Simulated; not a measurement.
# What PBE and PBE0 cost for C16H16S3Se

C16H16S3Se has 36 atoms, and is taken here with a charge of +1 and with spin multiplicity 2. A run at the PBE0-D4/def2-TZVP level (751 basis functions) took 9.0 s, on one NVIDIA H100 GPU and 2 threads of an AMD EPYC 7R13 (Zen 3). Every run below took under a minute.

Neighbour distances include: C–Se 1.97 Å, C–S 1.72 to 1.75 Å, C–C 1.38 to 1.53 Å, Se–H 1.47 Å. Single points, run with an electronic-structure code. Settings: def2-TZVP (751 functions); unrestricted; no search from other starts; density fitting. Each run used one NVIDIA H100 GPU and 2 threads of an AMD EPYC 7R13 (Zen 3).
- PBE-D4 (started from an earlier run): 6.5 s; energy −4213.86446 hartree
- PBE0-D4: 9.0 s; energy −4214.07773 hartree
- ωB97M-V (started from an earlier run): 13 s; energy −4215.01291 hartree

No ratio to PBE-D4 is drawn for PBE0-D4 or ωB97M-V, because of different settings or a start from an earlier run.

The starting geometry is the same as above. Geometry optimisation, run with an electronic-structure code. Settings: def2-SVP (390 functions); unrestricted; no search from other starts. r²SCAN-D4 took 50 s on one NVIDIA H100 GPU and 2 threads of an AMD EPYC 7R13 (Zen 3). Result: energy −4213.68294 hartree.

The PBE0-D4/def2-TZVP run was launched with `dft run in.yaml --threads 2 --pin off --events-out ev --progress --plain --max-ram 22528MiB --backend cuda --devices 0, --max-vram 18GiB`.

Times are wall-clock times, each measured once on a host shared with other jobs, which makes it rough. Other jobs may have used the GPU too. The times of the program are those of a development build of December 2026. Results belong to these settings; their convergence is not shown here.
